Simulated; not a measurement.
# CdZn7Se8 at 3 levels of theory: results, times and hardware

The system is a periodic cell of composition CdZn7Se8. A relaxation of cell and atoms at the r²SCAN level (16 atoms, 4×4×4 k mesh) took 1.8 min, on 8 threads of an Intel Xeon 6975P-C (Granite Rapids).

Starting cell: 16 atoms, space group P1, edges of 7.000, 7.000 and 8.083 Å, angles of 90°, 106.8° and 99.6°, 23.34 Å³ per atom. Relaxations of cell and atoms, run with an electronic-structure code. Settings: a 4×4×4 k mesh; no spin polarisation.
- PBE (plane waves to 420 eV with PAW (an earlier set)): 3.2 min on 8 threads of an Arm Neoverse V1; relaxed volume 24.27 Å³/atom, gap 1.01 eV
- PBEsol (plane waves to 420 eV with PAW (an earlier set)): 3.2 min on 8 threads of an Arm Neoverse V1; relaxed volume 23.03 Å³/atom, gap 1.08 eV
- r²SCAN (plane waves to 500 eV with PAW (an earlier set)): 1.8 min on 8 threads of an Intel Xeon 6975P-C (Granite Rapids); relaxed volume 23.47 Å³/atom, gap 1.69 eV

No ratio to PBE is drawn for r²SCAN, since the runs differ in hardware and settings.

The r²SCAN run was launched with `dft run input.yaml --threads 8 --pin off --max-ram 22528MiB --backend cpu --events-out ev --progress --plain --runs-dir out`.

Each time is the wall time of a single run on a shared host, where other jobs can slow it. The program was a development build of December 2026, and later builds may differ in speed. Gaps are read on the k mesh, which can miss the band edges. The results hold for the settings shown, and need not be converged.
